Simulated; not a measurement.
# What HF and r²SCAN cost for Si2N2H2

Si2N2H2 (SMILES N#[Si][Si]N) has 6 atoms, and is taken here as neutral and with spin multiplicity 1. A run at the r²SCAN-D4/def2-SVP level (74 basis functions) needed 1.6 s, on 1 thread of an Intel Xeon at 2.7 GHz. Every run below took under ten seconds.

Neighbour distances: Si–Si 2.27 Å, Si–N 1.57 to 1.73 Å, N–H 1.01 Å. Single points, computed with an electronic-structure code. Hardware for each run: 1 thread of an Intel Xeon at 2.7 GHz.

| Method | Basis | Energy (hartree) | HOMO–LUMO gap (eV) | Wall time | Notes |
| --- | --- | --- | --- | --- | --- |
| r²SCAN-D4 | def2-SVP (74 functions) | −689.19944 | 2.02 | 1.6 s | no search from other starts |
| HF | STO-3G (30 functions) | −679.67620 | – | 0.23 s |  |

No ratio is drawn from the two times, since the runs differ in settings.

The r²SCAN-D4/def2-SVP run was launched with `dft run input.yaml --threads 1 --pin off --max-ram 2610MiB --events-out events.jsonl --progress --plain --runs-dir runs`.

Times are wall-clock times, each measured once on a host shared with other jobs, which makes it rough. The times of the program are those of a development build of December 2026. Unless noted, its times include a search for a lower state from other starts. The results hold for the settings shown, and need not be converged.
